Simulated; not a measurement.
# Sc4ZrF2 at 2 levels of theory: results, times and hardware

The system is a crystal of composition Sc4ZrF2. A run at the r²SCAN level (7 atoms, 8×8×8 k mesh) needed 4.5 min, on 1 thread of an Intel Xeon at 2.7 GHz. Every run below took under ten minutes.

Cell: 7 atoms, space group I4/m, edges of 5.933 Å, angles of 99.1°, 99.1° and 133°, 20.01 Å³ per atom. Single points with forces, stress and populations, run with an electronic-structure code. Settings: an 8×8×8 k mesh; spin-polarised. Each run used 1 thread of an Intel Xeon at 2.7 GHz.
- PBE (plane waves to 420 eV with PAW; also bands on a path, DOS and Bader charges): 6.0 min; no gap, pressure 0.0 GPa, largest force 0.002 eV/Å, net moment 1.38 μB
- r²SCAN (plane waves to 500 eV with PAW): 4.5 min; no gap, pressure −0.1 GPa, largest force 0.358 eV/Å, net moment 2.10 μB

No cost ratio is given, since the runs differ in settings.

The r²SCAN run was launched with `dft run input.yaml --threads 1 --pin off --max-ram 2560MiB --backend cpu --events-out ev --progress --plain --runs-dir out`.

Each time is the wall time of a single run on a shared host, where other jobs can slow it. The times of the program are those of a development build of December 2026. With spin, its times can include a search for a lower state. Some runs may not have reached the lowest state. Results belong to these settings; their convergence is not shown here.
